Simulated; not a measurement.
# KGa11N12 at 2 levels of theory: results, times and hardware

The system is a supercell of composition KGa11N12. A run at the HSE06 level (24 atoms, 1×1×1 shifted k mesh) took 8.6 s, on one NVIDIA H100 GPU and 4 threads of an AMD EPYC 7R13 (Zen 3). Every run below took under a minute.

Cell: 24 atoms, edges of 6.361, 6.361 and 9.542 Å, angles of 60°, 11.38 Å³ per atom. Single points with forces, populations and analysis of states, computed with an electronic-structure code. Settings: a 1×1×1 shifted k mesh; spin-polarised; symmetry off.
- r²SCAN (plane waves to 500 eV with PAW): 22 s on 4 threads of an AMD EPYC 7R13 (Zen 3); gap 1.09 eV, largest force 0.159 eV/Å, net moment 2.00 μB
- HSE06 (plane waves to 420 eV with PAW): 8.6 s on one NVIDIA H100 GPU and 4 threads of an AMD EPYC 7R13 (Zen 3); gap 2.14 eV, largest force 0.245 eV/Å, net moment 2.00 μB

No ratio is drawn from the two times, since the runs differ in hardware and settings. At one k point in this cell, the results of HSE06 may be off.

The HSE06 run was launched with `dft run in.yaml --threads 4 --pin off --max-ram 42750MiB --runs-dir r --events-out ev --progress --plain --backend cuda --devices 0, --max-vram 37GiB`.

Times are wall-clock times, each measured once on a shared host, where other jobs can slow it. Other jobs may have used the GPU too. The times of the program are those of a development build of December 2026. With spin, its times can include a search for a lower state. Gaps lie between the cell's highest filled and lowest empty level on the k mesh. The 1×1×1 mesh is coarse, and a denser one would cost more. Results belong to these settings; their convergence is not shown here.
